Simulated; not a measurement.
# C8H24N4Ti at 3 levels of theory: results, times and hardware

C8H24N4Ti has 37 atoms, and is taken here with a charge of +1 and with spin multiplicity 2. A run at the B2PLYP/def2-TZVP level (561 basis functions) needed 13 s, on one NVIDIA H100 GPU and 2 threads of an AMD EPYC 7R13 (Zen 3), building on an earlier run.

Neighbour distances: Ti–N 1.91 Å, Ti–C 2.88 Å, C–N 1.44 to 1.45 Å, C–H 1.10 to 1.11 Å. Single points, computed with an electronic-structure code. Settings: def2-TZVP (561 functions); unrestricted; no search from other starts; density fitting. Each one ran with one NVIDIA H100 GPU and 2 threads of an AMD EPYC 7R13 (Zen 3).
- PBE-D4 (started from an earlier run): 7.0 s; energy −1386.91952 hartree
- PBE0-D4: 16 s; energy −1386.96272 hartree
- B2PLYP (17 frozen orbitals; started from an earlier run): 13 s; energy −1387.10525 hartree

No ratio to PBE-D4 is drawn for PBE0-D4 or B2PLYP, because of different settings or a start from an earlier run. ⟨S²⟩ of the unrestricted determinant reaches 0.91, against 0.75 for a pure spin state.

The B2PLYP run was launched with `dft run in.yaml --threads 2 --pin off --events-out ev --progress --plain --max-ram 22528MiB --backend cuda --devices 0, --max-vram 18GiB`.

Times are wall-clock times, each measured once on a shared host, where other jobs can slow it. Other jobs may have used the GPU too. The program was a development build of December 2026, and later builds may differ in speed. Results belong to these settings; their convergence is not shown here.
